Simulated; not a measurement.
CHAlO: results and run times by method

CHAlO has 4 atoms, and is taken here as neutral and with spin multiplicity 5, which need not be its ground state. A run at the CCSD(T)/def2-QZVPP level (214 basis functions) needed 2.5 min, on 4 threads of an Intel Xeon at 2.6 GHz.

Neighbour distances: Al–C 1.93 Å, C–O 1.31 Å, O–H 0.97 Å. Single points, computed with an electronic-structure code. Settings: unrestricted.

Method    Basis                       Energy (hartree)  Correlation energy (hartree)  Dipole (D)  Wall time  Hardware                                            Notes
LDA       cc-pVDZ (51 functions)      −354.16668        –                             –           0.36 s     1 thread, AMD EPYC 9R45 (Zen 5)
PBE       cc-pVDZ (51 functions)      −355.86550        –                             –           0.69 s     1 thread, AMD EPYC 9R45 (Zen 5)
r²SCAN    cc-pVDZ (51 functions)      −356.05110        –                             2.24        1.4 s      1 thread, AMD EPYC 9R45 (Zen 5)                     also forces
HF        cc-pVDZ (51 functions)      −355.06244        –                             –           0.33 s     1 thread, AMD EPYC 9R45 (Zen 5)
B3LYP     cc-pVDZ (51 functions)      −356.14046        –                             –           0.93 s     1 thread, AMD EPYC 9R45 (Zen 5)
PBE0      cc-pVDZ (51 functions)      −355.89109        –                             2.13        1.3 s      1 thread, AMD EPYC 9R45 (Zen 5)                     also forces
ωB97M-V   cc-pVDZ (51 functions)      −356.06222        –                             2.03        5.5 s      1 thread, AMD EPYC 9R45 (Zen 5)                     also forces
B2PLYP    cc-pVDZ (51 functions)      −355.89815        –                             –           1.6 s      1 thread, AMD EPYC 9R45 (Zen 5)                     7 frozen orbitals
MP2       cc-pVDZ (51 functions)      −355.35853        −0.29609                      –           0.30 s     1 thread, AMD EPYC 9R45 (Zen 5)                     7 frozen orbitals
RPA@PBE   cc-pVDZ (51 functions)      −355.54176        −0.50969                      –           1.1 s      1 thread, AMD EPYC 9R45 (Zen 5)                     7 frozen orbitals
CCSD(T)   cc-pVDZ (51 functions)      −355.39210        −0.32966                      –           4.4 s      1 thread, AMD EPYC 9R45 (Zen 5)                     7 frozen orbitals; also forces
CCSD(T)   def2-TZVPP (118 functions)  −355.51995        −0.40964                      –           18 s       1 × NVIDIA H100 + 2 threads, AMD EPYC 7R13 (Zen 3)  7 frozen orbitals
CCSD(T)   def2-QZVPP (214 functions)  −355.56025        −0.43756                      –           2.5 min    4 threads, Intel Xeon at 2.6 GHz                    7 frozen orbitals
CCSDT     6-31G (33 functions)        −355.18499        −0.20987                      –           6.0 s      1 thread, AMD EPYC 9R45 (Zen 5)                     7 frozen orbitals
CCSDT(Q)  cc-pVDZ (51 functions)      −355.39405        −0.33161                      –           44 s       1 thread, AMD EPYC 9R45 (Zen 5)                     7 frozen orbitals

No ratio to PBE/cc-pVDZ is drawn for the higher levels, because of different hardware or settings or searches for a lower state. CCSDT(Q)/cc-pVDZ lies 1.95 millihartree below CCSD(T)/cc-pVDZ.

The CCSD(T)/def2-QZVPP run was launched with:
    dft run in.yaml --threads 4 --pin off --events-out ev --progress --plain --max-ram 9574MiB

Times are wall-clock times, each measured once on a host shared with other jobs, which makes it rough. Other jobs may have used the GPU too. The times of the program are those of a development build of December 2026. Unless noted, its times include a search for a lower state from other starts. Results belong to these settings; their convergence is not shown here.
